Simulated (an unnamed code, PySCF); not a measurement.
What r²SCAN and CCSD(T) cost for C6H6O2Si

C6H6O2Si (SMILES C#C[SiH](O)c1ccco1) has 15 atoms, and is taken here as neutral and with spin multiplicity 1. A run at the CCSD(T)/def2-SVP level (160 basis functions) finished in 68 s in the unnamed code, on 4 threads of an Arm Neoverse V1.

Neighbour distances include: Si–O 1.66 Å, Si–C 1.84 to 1.87 Å, C–O 1.35 to 1.38 Å, C–C 1.22 to 1.43 Å. Single points, computed with the unnamed code. Hardware for each run: 4 threads of an Arm Neoverse V1.

Method   Basis                       Energy (hartree)  Correlation energy (hartree)  Wall time  Notes
MP2      def2-TZVPP (374 functions)  −671.00948        −1.51411                      14 s       13 frozen orbitals
CCSD(T)  def2-SVP (160 functions)    −670.26521        −1.32177                      68 s       13 frozen orbitals

No ratio is drawn from the two times, since the runs differ in settings.

Another geometry was used too. Neighbour distances include: Si–O 1.62 Å, Si–C 1.86 to 1.88 Å, C–O 1.34 to 1.36 Å, C–C 1.20 to 1.41 Å. TDDFT calculation with polarisability and fields on a grid, run with PySCF 2.14.0 (with in-house routines). Settings: def2-SVPD (238 functions); density fitting; PBE0 (6 singlets and 2 triplets). Result: lowest singlet excitation 5.22 eV, HOMO–LUMO gap 6.22 eV.

Neighbour distances include: Si–O 1.62 Å, Si–C 1.86 to 1.88 Å, C–O 1.34 to 1.36 Å, C–C 1.20 to 1.41 Å. Single point, run with the unnamed code. Settings: def2-SVP (160 functions); no search from other starts. r²SCAN-D4 took 2.5 s on 4 threads of an Arm Neoverse V1. Result: energy −671.53405 hartree.

The CCSD(T)/def2-SVP run was launched with:
    dft run input.yaml --threads 4 --pin off --max-ram 7830MiB --events-out events.jsonl --progress --plain --runs-dir runs

Each time is the wall time of a single run on a shared host, where other jobs can slow it. The unnamed code was a development build of December 2026, and later builds may differ in speed. Unless noted, its times include a search for a lower state from other starts. Results belong to these settings; their convergence is not shown here.
